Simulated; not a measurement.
# What LDA and CCSD(T) cost for CH7AlOSi

CH7AlOSi (SMILES C[SiH2][O][AlH2]) has 11 atoms, and is taken here as neutral and with spin multiplicity 1. A run at the CCSD(T)/def2-SVP level (99 basis functions) needed 14 s, on 2 threads of an AMD EPYC. Every run below took under a minute.

Neighbour distances include: Si–O 1.63 Å, Al–O 1.68 Å, Si–C 1.86 Å, Si–H 1.49 Å. Single points, computed with an electronic-structure code. Each one ran with 2 threads of an AMD EPYC.

| Method | Basis | Energy (hartree) | Correlation energy (hartree) | HOMO–LUMO gap (eV) | Dipole (D) | Wall time | Notes |
| --- | --- | --- | --- | --- | --- | --- | --- |
| LDA | def2-TZVPP (244 functions) | −646.44604 | – | 4.69 | – | 6.0 s |  |
| revPBE-D4 | def2-TZVPP (244 functions) | −649.48588 | – | 4.94 | – | 9.6 s |  |
| B97M-V | def2-TZVPP (244 functions) | −649.48026 | – | 5.39 | – | 30 s |  |
| r²SCAN-D4 | def2-TZVPP (244 functions) | −649.50950 | – | 5.58 | 0.67 | 19 s | also forces |
| HSE06-D4 | def2-TZVPP (244 functions) | −649.23650 | – | 6.22 | – | 13 s |  |
| PBE0-D4 | def2-TZVPP (244 functions) | −649.25623 | – | 6.99 | – | 15 s |  |
| r²SCAN0-D4 | def2-TZVPP (244 functions) | −649.48910 | – | 7.44 | – | 19 s |  |
| B2PLYP | def2-TZVPP (244 functions) | −649.30170 | – | – | – | 20 s | 12 frozen orbitals |
| MP2 | def2-TZVPP (244 functions) | −648.45741 | −0.61957 | – | – | 17 s | 12 frozen orbitals |
| RPA@PBE | def2-TZVPP (244 functions) | −648.86644 | −1.08157 | – | – | 31 s | 12 frozen orbitals |
| CCSD(T) | def2-SVP (99 functions) | −648.05853 | −0.55514 | – | – | 14 s | 12 frozen orbitals |

With matching settings and hardware, B2PLYP/def2-TZVPP took about 3.2 times as long as LDA/def2-TZVPP, MP2/def2-TZVPP about 2.8 times and RPA@PBE/def2-TZVPP about 5.2 times. No ratio to LDA/def2-TZVPP is drawn for r²SCAN-D4/def2-TZVPP or CCSD(T)/def2-SVP, since the runs differ in settings.

The CCSD(T)/def2-SVP run was launched with `dft run in.yaml --threads 2 --pin off --events-out ev --progress --plain --max-ram 4352MiB`.

Times are wall-clock times, each measured once on a shared host, where other jobs can slow it. The times of the program are those of a development build of December 2026. Unless noted, its times include a search for a lower state from other starts. Results belong to these settings; their convergence is not shown here.
